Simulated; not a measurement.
# CH6BO: results and run times by method

CH6BO (SMILES BC[OH2+]) has 9 atoms, and is taken here with a charge of +1 and with spin multiplicity 1. A run at the CCSD(T)/def2-TZVPP level (177 basis functions) needed 31 s, on 2 threads of an Arm Neoverse V2.

Neighbour distances include: C–O 1.52 Å, B–C 1.55 Å, O–H 0.97 Å, C–H 1.09 Å. Single points, run with an electronic-structure code. Settings: def2-TZVPP (177 functions). Each one ran with 2 threads of an Arm Neoverse V2.

| Method | Energy (hartree) | Correlation energy (hartree) | HOMO–LUMO gap (eV) | Wall time | Notes |
| --- | --- | --- | --- | --- | --- |
| PBE-D4 | −141.32455 | – | – | 2.3 s |  |
| r²SCAN-D4 | −141.42673 | – | – | 3.7 s |  |
| B3LYP-D4 | −141.52846 | – | – | 2.3 s |  |
| PBE0-D4 | −141.34311 | – | 8.43 | 2.1 s |  |
| ωB97M-V | −141.44034 | – | – | 7.5 s |  |
| CCSD(T) | −141.22318 | −0.56014 | – | 31 s | 3 frozen orbitals |

With matching settings and hardware, r²SCAN-D4 took about 1.6 times as long as PBE-D4, ωB97M-V about 3.3 times and CCSD(T) about 14 times.

The CCSD(T) run was launched with `dft run in.yaml --threads 2 --pin off --events-out ev --progress --plain --max-ram 4352MiB`.

Times are wall-clock times, each measured once on a shared host, where other jobs can slow it. The program was a development build of December 2026, and later builds may differ in speed. Unless noted, its times include a search for a lower state from other starts. The results hold for the settings shown, and need not be converged.
